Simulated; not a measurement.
# Timings for Si12: PBE, MP2 and more

Si12 has 12 atoms, and is taken here with a charge of −1 and with spin multiplicity 4, which need not be its ground state. A run at the MP2/def2-SVPD level (288 basis functions) finished in 1.8 min, on 4 threads of an Intel Xeon at 2.5 GHz, building on an earlier run. Every run below took under five minutes.

Neighbour distances: Si–Si 2.30 to 2.63 Å. Single points, computed with an electronic-structure code. Settings: unrestricted; no search from other starts. Each one ran with 4 threads of an Intel Xeon at 2.5 GHz.

| Method | Basis | Energy (hartree) | Correlation energy (hartree) | Wall time | Notes |
| --- | --- | --- | --- | --- | --- |
| PBE-D4 | def2-SVP (216 functions) | −3471.20733 | – | 20 s | started from an earlier run |
| r²SCAN-D4 | def2-SVP (216 functions) | −3472.58846 | – | 66 s | started from an earlier run |
| HF | STO-3G (108 functions) | −3426.77439 | – | 17 s |  |
| PBE0-D4 | def2-SVP (216 functions) | −3471.48305 | – | 30 s | started from an earlier run |
| MP2 | def2-SVPD (288 functions) | −3467.15468 | −1.20763 | 1.8 min | 60 frozen orbitals; started from an earlier run |

No ratio to PBE-D4/def2-SVP is drawn for r²SCAN-D4/def2-SVP, PBE0-D4/def2-SVP or MP2/def2-SVPD, because of different settings or a start from an earlier run. The highest filled level lies above zero in at least one run, where the extra charge is then held only by the finite basis. ⟨S²⟩ of the unrestricted determinant reaches 3.93, against 3.75 for a pure spin state.

The MP2/def2-SVPD run was launched with `dft run in.yaml --threads 4 --pin off --events-out ev --progress --plain --max-ram 6963MiB`.

Each time is the wall time of a single run on a shared host, where other jobs can slow it. The times of the program are those of a development build of December 2026. Results belong to these settings; their convergence is not shown here.
